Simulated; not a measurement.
# LiCaH at 2 levels of theory: results, times and hardware

LiCaH has 3 atoms, and is taken here as neutral and with spin multiplicity 3, which need not be its ground state. A run at the CCSD(T)/def2-QZVPP level (135 basis functions) needed 56 s, on 1 thread of an Intel Xeon at 2.5 GHz (Skylake/Cascade Lake). Every run below took under a minute.

Neighbour distances: Li–Ca 3.17 Å, Ca–H 2.08 Å, Li–H 1.74 Å. Single point, computed with an electronic-structure code. Settings: def2-QZVPP (135 functions); unrestricted. CCSD(T) (5 frozen orbitals) took 56 s on 1 thread of an Intel Xeon at 2.5 GHz (Skylake/Cascade Lake). Result: energy −685.09786 hartree, correlation energy −0.32508 hartree.

Another geometry was used too. Neighbour distances: Li–Ca 2.95 Å, Ca–H 2.24 Å, Li–H 1.65 Å. Single point, computed with an electronic-structure code. Settings: def2-TZVPD (62 functions); unrestricted. PBE0 took 11 s on 1 thread of an Intel Xeon at 2.5 GHz (Skylake/Cascade Lake). Result: energy −685.44106 hartree.

The CCSD(T)/def2-QZVPP run was launched with `dft run input.yaml --threads 1 --pin off --max-ram 2610MiB --events-out events.jsonl --progress --plain --runs-dir runs`.

Each time is the wall time of a single run on a host shared with other jobs, which makes it rough. The times of the program are those of a development build of December 2026. Unless noted, its times include a search for a lower state from other starts. The results hold for the settings shown, and need not be converged.
